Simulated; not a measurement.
The cost of calculations on C34H34

C34H34 (SMILES c1ccccccccccccccccccccccccccccccccc1) has 68 atoms, and is taken here as neutral and with spin multiplicity 3, which need not be its ground state. A run at the PBE0-D4/def2-SVP level (646 basis functions) needed 20 s, on one NVIDIA H100 GPU and 2 threads of an AMD EPYC 7R13 (Zen 3).

Neighbour distances: C–C 1.38 to 1.45 Å, C–H 1.10 to 1.11 Å. Single points, run with an electronic-structure code. Settings: def2-SVP (646 functions); unrestricted; no search from other starts; density fitting. Hardware for each run: one NVIDIA H100 GPU and 2 threads of an AMD EPYC 7R13 (Zen 3).

Method   Energy (hartree)  Wall time  Notes
PBE-D4   −1313.23016       15 s       started from an earlier run
PBE0-D4  −1313.33249       20 s

No ratio is drawn from the two times, since the runs differ in settings.

The PBE0-D4 run was launched with:
    dft run in.yaml --threads 2 --pin off --events-out ev --progress --plain --max-ram 32768MiB --backend cuda --devices 0, --max-vram 18GiB

Each time is the wall time of a single run on a host shared with other jobs, which makes it rough. Other jobs may have used the GPU too. The program was a development build of December 2026, and later builds may differ in speed. Results belong to these settings; their convergence is not shown here.
